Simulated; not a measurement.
# What PBE and CCSD(T) cost for CH4LiNSi

CH4LiNSi has 8 atoms, and is taken here as neutral and with spin multiplicity 1. A run at the CCSD(T)/def2-TZVPP level (179 basis functions) took 20 s, on 2 threads of an Intel Xeon 6975P-C (Granite Rapids).

Neighbour distances include: Li–Si 2.48 Å, C–N 1.25 Å, Li–N 1.88 Å, Li–C 2.47 Å. Single points, run with an electronic-structure code. Settings: def2-TZVPP (179 functions). Each one ran with 2 threads of an Intel Xeon 6975P-C (Granite Rapids).

| Method | Energy (hartree) | Correlation energy (hartree) | HOMO–LUMO gap (eV) | Wall time | Notes |
| --- | --- | --- | --- | --- | --- |
| PBE-D4 | −391.95269 | – | – | 1.9 s |  |
| r²SCAN-D4 | −392.14868 | – | – | 3.7 s |  |
| B3LYP-D4 | −392.27912 | – | – | 3.0 s |  |
| PBE0-D4 | −391.97932 | – | 4.33 | 2.6 s |  |
| ωB97M-V | −392.16054 | – | – | 7.0 s |  |
| CCSD(T) | −391.57287 | −0.60279 | – | 20 s | 7 frozen orbitals |

At the same numerical settings on the same kind of machine, r²SCAN-D4 took about 2.0 times as long as PBE-D4, ωB97M-V about 3.8 times and CCSD(T) about 11 times.

The CCSD(T) run was launched with `dft run in.yaml --threads 2 --pin off --events-out ev --progress --plain --max-ram 4352MiB`.

Each time is the wall time of a single run on a shared host, where other jobs can slow it. The times of the program are those of a development build of December 2026. Unless noted, its times include a search for a lower state from other starts. Results belong to these settings; their convergence is not shown here.
